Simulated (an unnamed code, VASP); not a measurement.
# How long does HSE06 take for CuF?

The system is a crystal of composition CuF. A run at the HSE06 level (4 atoms, 9×9×4 k mesh) needed 7.6 min in the unnamed code, on 2 threads of an Intel Xeon at 2.5 GHz (Skylake/Cascade Lake).

Cell: 4 atoms, space group P6_3/mmc, edges of 2.763, 2.763 and 6.402 Å, angles of 90°, 90° and 120°, 10.58 Å³ per atom. Single points with forces and stress, computed with the unnamed code. Settings: a 9×9×4 k mesh; no spin polarisation.

| Method | Basis | Gap (eV) | Pressure (GPa) | Wall time | Hardware | Notes |
| --- | --- | --- | --- | --- | --- | --- |
| PBE | PAW, 420 eV | none | 6.3 | 0.74 s | 4 threads, Intel Xeon Platinum 8488C (Sapphire Rapids) |  |
| r²SCAN | PAW, 500 eV | none | 0.1 | 3.2 s | 2 threads, Arm Neoverse V2 |  |
| HSE06 | PAW, 420 eV | 0.92 | 3.2 | 7.6 min | 2 threads, Intel Xeon at 2.5 GHz (Skylake/Cascade Lake) | also bands on a path and fields on a grid |
| PBE0 | PAW, 420 eV | 1.66 | 2.9 | 8.3 min | 2 threads, Intel Xeon at 2.5 GHz (Skylake/Cascade Lake) | also bands on a path |

No ratio to PBE is drawn for r²SCAN, HSE06 or PBE0, since the runs differ in hardware and settings. HSE06 gives a gap of 0.92 eV where PBE gives none.

The cell is the same as above. Single points with forces and stress, computed with VASP 6.6.1. Settings: plane waves to 520 eV with PAW (Cu, F); no spin polarisation.

| Method | k mesh | Gap (eV) | Pressure (GPa) | Hardware | Notes |
| --- | --- | --- | --- | --- | --- |
| PBE | 12×12×4 | none | 6.3 | 1 MPI rank, Intel Xeon 6975P-C (Granite Rapids) |  |
| r²SCAN | 12×12×4 | none | 0.1 | 1 MPI rank, Intel Xeon 6975P-C (Granite Rapids) |  |
| HSE06 | 6×6×2 | 0.82 | 3.3 | 2 MPI ranks, AMD EPYC 7R13 (Zen 3) | symmetry off; also fields on a grid |

Starting cell: 4 atoms, space group P6_3/mmc, edges of 3.297, 3.297 and 5.201 Å, angles of 90°, 90° and 120°, 12.24 Å³ per atom. Relaxations of cell and atoms, computed with the unnamed code. Settings: a 12×12×4 k mesh; no spin polarisation. Each run used 2 threads of an Intel Xeon at 2.5 GHz (Skylake/Cascade Lake).

| Method | Basis | Relaxed volume (Å³/atom) | Gap (eV) | Wall time |
| --- | --- | --- | --- | --- |
| PBEsol | PAW, 420 eV | 11.40 | none | 37 s |
| r²SCAN | PAW, 500 eV | 10.58 | none | 2.8 min |

No ratio is drawn from the two times, since the runs differ in settings.

The HSE06 (unnamed code) run was launched with `dft run input.yaml --threads 2 --pin off --max-ram 2211MiB --backend cpu --events-out ev --progress --plain --runs-dir out`.

Times are wall-clock times, each measured once on a shared host, where other jobs can slow it. The unnamed code was a development build of December 2026, and later builds may differ in speed. Gaps are read on the k mesh, which can miss the band edges. Results belong to these settings; their convergence is not shown here.
